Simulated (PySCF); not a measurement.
# CH5B3BrF at 5 levels of theory: results, times and hardware

CH5B3BrF (SMILES BB(F)CBBr) has 11 atoms, and is taken here as neutral and with spin multiplicity 1. An NMR calculation at the B3LYP/pcSseg-1 level (151 basis functions) needed 15 s in PySCF, on 1 thread of an Arm Neoverse V1. Every run below took under a minute.

Neighbour distances include: B–Br 1.91 Å, B–F 1.34 Å, B–C 1.55 to 1.58 Å, B–B 1.69 Å. NMR calculations, run with PySCF 2.14.0 (with in-house routines). Settings: pcSseg-1 (151 functions); density fitting. Hardware for each run: 1 thread of an Arm Neoverse V1.

| Method | Mean C shielding (ppm) | Mean H shielding (ppm) | HOMO–LUMO gap (eV) | Wall time |
| --- | --- | --- | --- | --- |
| BP86 | 128.4 | 24.89 | 3.56 | 21 s |
| PBE | 128.1 | 24.75 | 3.49 | 20 s |
| B3LYP | 131.7 | 25.31 | 5.37 | 15 s |
| CAM-B3LYP | 135.6 | 25.21 | 8.29 | 21 s |
| PBE0 | 136.3 | 25.00 | 5.82 | 15 s |

With matching settings and hardware, PBE0 took about 0.74 times as long as PBE. A ratio under one can come from fewer iterations or a quieter host.

Times are wall-clock times, each measured once on a host shared with other jobs, which makes it rough. The results hold for the settings shown, and need not be converged.
